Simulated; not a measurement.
# What SVWN5 and HSE06 cost for C5H12

C5H12 (SMILES CCCCC) has 17 atoms, and is taken here as neutral and with spin multiplicity 3, which need not be its ground state. A run at the HSE06-D3(BJ)/x2c-TZVPPall level (323 basis functions) took 15 s, on one NVIDIA H100 GPU and 2 threads of an AMD EPYC 7R13 (Zen 3). Every run below took under a minute.

Neighbour distances: C–C 1.52 Å, C–H 1.09 to 1.10 Å. Single points with forces, computed with an electronic-structure code. Settings: unrestricted.

| Method | Basis | Energy (hartree) | Dipole (D) | Wall time | Hardware | Notes |
| --- | --- | --- | --- | --- | --- | --- |
| SVWN5 | x2c-TZVPPall (323 functions) | −195.72806 | 0.20 | 19 s | 1 × NVIDIA H100 + 2 threads, AMD EPYC 7R13 (Zen 3) |  |
| wPBEh | cc-pVDZ (130 functions) | −197.20159 | 0.41 | 37 s | 2 threads, AMD EPYC 7R13 (Zen 3) | density fitting |
| HSE06-D3(BJ) | x2c-TZVPPall (323 functions) | −197.33987 | 0.22 | 15 s | 1 × NVIDIA H100 + 2 threads, AMD EPYC 7R13 (Zen 3) | scalar-relativistic |

No ratio to SVWN5/x2c-TZVPPall is drawn for HSE06-D3(BJ)/x2c-TZVPPall, since the runs differ in settings.

The HSE06-D3(BJ)/x2c-TZVPPall run was launched with `dft run in.yaml --threads 2 --pin off --events-out ev --progress --plain --max-ram 32768MiB --backend cuda --devices 0, --max-vram 18GiB`.

Times are wall-clock times, each measured once on a host shared with other jobs, which makes it rough. Other jobs may have used the GPU too. The program was a development build of December 2026, and later builds may differ in speed. Unless noted, its times include a search for a lower state from other starts. The results hold for the settings shown, and need not be converged.
